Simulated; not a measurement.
# How long does r²SCAN take for C2H4BClF?

C2H4BClF (SMILES F.[CH][C]B[ClH+]) has 9 atoms, and is taken here with a charge of +1 and with spin multiplicity 1. A run at the r²SCAN-D4/def2-SVP level (94 basis functions) took 3.6 s, on 2 threads of an Intel Xeon at 2.5 GHz (Skylake/Cascade Lake). Every run below took under ten seconds.

Neighbour distances include: B–Cl 1.75 Å, C–C 1.21 Å, B–C 1.48 Å, Cl–H 1.29 Å. No bond of normal length joins C2H3BCl and HF, which come within 1.71 Å. Single points, run with an electronic-structure code. Hardware for each run: 2 threads of an Intel Xeon at 2.5 GHz (Skylake/Cascade Lake).
- r²SCAN-D4 (def2-SVP, 94 functions; no search from other starts): 3.6 s; energy −662.69277 hartree
- HF (STO-3G, 33 functions): 0.64 s; energy −653.73214 hartree

No cost ratio is given, since the runs differ in settings.

The r²SCAN-D4/def2-SVP run was launched with `dft run input.yaml --threads 2 --pin off --max-ram 4350MiB --events-out events.jsonl --progress --plain --runs-dir runs`.

Times are wall-clock times, each measured once on a host shared with other jobs, which makes it rough. The program was a development build of December 2026, and later builds may differ in speed. Unless noted, its times include a search for a lower state from other starts. Results belong to these settings; their convergence is not shown here.
